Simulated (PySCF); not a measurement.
C9H7O3 at 3 levels of theory: results, times and hardware

C9H7O3 (SMILES Cc1ccc(C(=O)[O-])c(C=O)c1) has 19 atoms, and is taken here with a charge of −1 and with spin multiplicity 1. A run at the B3LYP-D3(BJ)/ma-def2-SVP level (251 basis functions) needed 17 s in PySCF, on 1 thread of an Intel Xeon 6975P-C (Granite Rapids). Every run below took under a minute.

Neighbour distances: C–O 1.22 to 1.25 Å, C–C 1.39 to 1.55 Å, C–H 1.09 to 1.11 Å. Single points, run with PySCF 2.14.0 (with in-house routines). Settings: ma-def2-SVP (251 functions); density fitting. Each one ran with 1 thread of an Intel Xeon 6975P-C (Granite Rapids).

Method        Energy (hartree)  HOMO–LUMO gap (eV)  Wall time
B3LYP-D3(BJ)  −572.56656        3.48                17 s
HSE06         −571.93138        3.16                42 s
ωB97X-D3(BJ)  −572.72953        8.39                26 s

No ratio to B3LYP-D3(BJ) is drawn for ωB97X-D3(BJ), because of possibly different loads on the hosts.

Each time is the wall time of a single run on a host shared with other jobs, which makes it rough. Results belong to these settings; their convergence is not shown here.
